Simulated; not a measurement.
# C11H39O20Sn12 at 2 levels of theory: results, times and hardware

C11H39O20Sn12 has 82 atoms, and is taken here with a charge of +1 and with spin multiplicity 3, which need not be its ground state. A run at the PBE0-D4/def2-SVP level (941 basis functions) needed 18 s, on one NVIDIA H100 GPU and 11 threads of an AMD EPYC 7R13 (Zen 3). Every run below took under a minute.

Neighbour distances include: Sn–Sn 3.25 to 3.41 Å, Sn–O 2.05 to 2.38 Å, Sn–C 2.14 to 2.16 Å, O–H 0.97 to 0.98 Å. Single points, computed with an electronic-structure code. Settings: def2-SVP (941 functions); unrestricted; no search from other starts; density fitting; core potential. Each run used one NVIDIA H100 GPU and 11 threads of an AMD EPYC 7R13 (Zen 3).
- PBE-D4 (started from an earlier run): 10 s; energy −4515.92373 hartree
- PBE0-D4: 18 s; energy −4516.01667 hartree

No cost ratio is given, since the runs differ in settings.

The PBE0-D4 run was launched with `dft run in.yaml --threads 11 --pin off --events-out ev --progress --plain --max-ram 174080MiB --backend cuda --devices 0, --max-vram 75GiB`.

Times are wall-clock times, each measured once on a host shared with other jobs, which makes it rough. The program was a development build of December 2026, and later builds may differ in speed. The results hold for the settings shown, and need not be converged.
